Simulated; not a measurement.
What HF and r²SCAN cost for C4H5Li

C4H5Li has 10 atoms, and is taken here as neutral and with spin multiplicity 1. A run at the r²SCAN-D4/def2-SVP level (90 basis functions) needed 1.7 s, on 2 threads of an Arm Neoverse V1. Every run below took under ten seconds.

Neighbour distances: C–C 1.32 to 1.54 Å, Li–C 1.89 to 2.39 Å, C–H 1.08 to 1.09 Å. Single points, computed with an electronic-structure code. Each run used 2 threads of an Arm Neoverse V1.

Method     Basis                    Energy (hartree)  Wall time  Notes
r²SCAN-D4  def2-SVP (90 functions)  −162.63522        1.7 s      no search from other starts
HF         STO-3G (30 functions)    −159.72146        0.12 s

No ratio is drawn from the two times, since the runs differ in settings.

The r²SCAN-D4/def2-SVP run was launched with:
    dft run input.yaml --threads 2 --pin off --max-ram 4350MiB --events-out events.jsonl --progress --plain --runs-dir runs

Each time is the wall time of a single run on a host shared with other jobs, which makes it rough. The program was a development build of December 2026, and later builds may differ in speed. Unless noted, its times include a search for a lower state from other starts. Results belong to these settings; their convergence is not shown here.
